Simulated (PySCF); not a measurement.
# C8H12 at 2 levels of theory: results, times and hardware

C8H12 (SMILES CC=CC=CC=CC) has 20 atoms, and is taken here as neutral and with spin multiplicity 1. An NMR calculation at the PBE0/pcSseg-1 level (196 basis functions) finished in 26 s in PySCF, on 1 thread of an Arm Neoverse V1. Every run below took under a minute.

Neighbour distances: C–C 1.33 to 1.49 Å, C–H 1.08 to 1.09 Å. NMR calculations, run with PySCF 2.14.0 (with in-house routines). Settings: pcSseg-1 (196 functions); density fitting. Hardware for each run: 1 thread of an Arm Neoverse V1.

| Method | Mean C shielding (ppm) | Mean H shielding (ppm) | HOMO–LUMO gap (eV) | Wall time | Notes |
| --- | --- | --- | --- | --- | --- |
| BHandHLYP | 80.1 | 27.89 | 7.16 | 26 s | continuum solvent, benzene |
| PBE0 | 81.2 | 27.69 | 5.29 | 26 s |  |

No cost ratio is given, since the runs differ in settings.

Times are wall-clock times, each measured once on a shared host, where other jobs can slow it. Results belong to these settings; their convergence is not shown here.
